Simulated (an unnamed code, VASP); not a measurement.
# Timings for SrSnI4: r²SCAN

The system is a crystal of composition SrSnI4. A relaxation of cell and atoms at the r²SCAN+rVV10 level (6 atoms, 4×4×6 k mesh) finished in 68 min in VASP, with 1 MPI rank on an Intel Xeon.

Starting cell: 6 atoms, space group Cmmm, edges of 7.516, 7.516 and 4.782 Å, angles of 90°, 90° and 90.1°, 45.02 Å³ per atom. Relaxation of cell and atoms, run with VASP 6.6.1. Settings: plane waves to 550 eV with PAW (I, Sn_d, Sr_sv); a 4×4×6 k mesh; no spin polarisation. r²SCAN+rVV10 took 68 min with 1 MPI rank on an Intel Xeon. Result: relaxed volume 45.93 Å³/atom, gap 2.42 eV.

The time of r²SCAN+rVV10 includes a first relaxation with PBE, which took 21 min.

Starting cell: 6 atoms, space group P1, edges of 7.498, 7.570 and 4.753 Å, angles of 90.7°, 89.1° and 91.6°, 44.94 Å³ per atom. Relaxation of cell and atoms, run with the unnamed code. Settings: plane waves to 420 eV with PAW; a 2×2×4 k mesh; no spin polarisation. PBEsol result: relaxed volume 43.28 Å³/atom, gap 2.10 eV.

Each step of the r²SCAN+rVV10 run was launched with `mpirun -np 1 vasp_std > vasp.out`.

Each time is the wall time of a single run on a host shared with other jobs, which makes it rough. The unnamed code was a development build of December 2026. Gaps are read on the k mesh, which can miss the band edges. The results hold for the settings shown, and need not be converged.
